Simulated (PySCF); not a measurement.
# Timings for TaSiH4OF5: PBE, CCSD(T) and more

TaSiH4OF5 has 12 atoms, and is taken here as neutral and with spin multiplicity 1. A run at the CCSD(T)/def2-SVP level (154 basis functions) needed 4.0 min in PySCF, on 8 threads of an Intel Xeon Platinum 8488C (Sapphire Rapids).

Neighbour distances include: Ta–F 1.85 to 1.89 Å, Ta–O 2.24 Å, Si–O 1.71 Å, Si–H 1.47 to 1.48 Å. Single points, run with PySCF 2.14.0. Settings: density fitting; core potential. Each one ran with 8 threads of an Intel Xeon Platinum 8488C (Sapphire Rapids).

| Method | Basis | Energy (hartree) | Correlation energy (hartree) | HOMO–LUMO gap (eV) | Dipole (D) | Wall time | Notes |
| --- | --- | --- | --- | --- | --- | --- | --- |
| PBE-D4 | def2-TZVPP (340 functions) | −923.39732 | – | 6.20 | 4.39 | 18 s |  |
| SVWN5 | def2-TZVPP (340 functions) | −919.10726 | – | 5.98 | 4.51 | 14 s |  |
| r²SCAN-D4 | def2-TZVPP (340 functions) | −923.84165 | – | 6.70 | 4.47 | 29 s |  |
| B3LYP-D4 | def2-TZVPP (340 functions) | −924.12095 | – | 8.06 | 4.57 | 15 s |  |
| PBE0-D4 | def2-TZVPP (340 functions) | −923.36877 | – | 8.54 | 4.58 | 15 s |  |
| ωB97M-V | def2-TZVPP (340 functions) | −923.81202 | – | 13.14 | 4.57 | 71 s |  |
| B2PLYP | def2-TZVPP (340 functions) | −923.51767 | – | – | – | 21 s | 12 frozen orbitals |
| MP2 | def2-TZVPP (340 functions) | −922.41582 | −2.00307 | – | – | 8.7 s | 12 frozen orbitals |
| CCSD(T) | def2-SVP (154 functions) | −921.10730 | −1.55907 | – | – | 4.0 min | 12 frozen orbitals |

On like hardware and at like settings, ωB97M-V/def2-TZVPP took about 4.0 times as long as PBE-D4/def2-TZVPP, B2PLYP/def2-TZVPP about 1.2 times and MP2/def2-TZVPP about 0.49 times. A ratio under one can come from fewer iterations or a quieter host. No ratio to PBE-D4/def2-TZVPP is drawn for CCSD(T)/def2-SVP, since the runs differ in settings.

The CCSD(T)/def2-SVP run was launched with `python input.py`.

Each time is the wall time of a single run on a host shared with other jobs, which makes it rough. Results belong to these settings; their convergence is not shown here.
